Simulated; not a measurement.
# How long does HSE06 take for NaAl15N16H?

The system is a supercell of composition NaAl15N16H. A run at the HSE06 level (33 atoms, 1×1×1 shifted k mesh) finished in 36 s, on 8 threads of an Arm Neoverse V2, building on an earlier run. Every run below took under a minute.

Cell: 33 atoms, edges of 6.260, 6.260 and 10.035 Å, angles of 90°, 90° and 120°, 10.32 Å³ per atom. Single points with forces, computed with an electronic-structure code. Settings: a 1×1×1 shifted k mesh; spin-polarised; total moment held. Each one ran with 8 threads of an Arm Neoverse V2.

| Method | Basis | Gap (eV) | Largest force (eV/Å) | Net moment (μB) | Wall time | Notes |
| --- | --- | --- | --- | --- | --- | --- |
| LDA | PAW (an earlier set), 420 eV | 0.45 | 0.268 | 1.00 | 3.8 s |  |
| PBE | PAW (an earlier set), 550 eV | 0.58 | 0.015 | 1.00 | 5.1 s |  |
| r²SCAN | PAW (an earlier set), 500 eV | 0.65 | 0.453 | 1.00 | 8.8 s |  |
| HSE06 | PAW (an earlier set), 420 eV | 1.15 | 0.470 | 1.00 | 36 s | started from an earlier run; also populations, field gradients and analysis of states |

No ratio to PBE is drawn for r²SCAN or HSE06, since the runs differ in settings. The gap is 0.70 eV wider with HSE06 than with LDA. At one k point in this cell, the results of HSE06 may be off.

The HSE06 run was launched with `dft run input.yaml --threads 8 --pin off --max-ram 19783MiB --backend cpu --events-out ev --progress --plain --runs-dir out`.

Times are wall-clock times, each measured once on a shared host, where other jobs can slow it. The program was a development build of December 2026, and later builds may differ in speed. With spin, its times can include a search for a lower state. Gaps lie between the cell's highest filled and lowest empty level on the k mesh. The 1×1×1 mesh is coarse, and a denser one would cost more. Results belong to these settings; their convergence is not shown here.
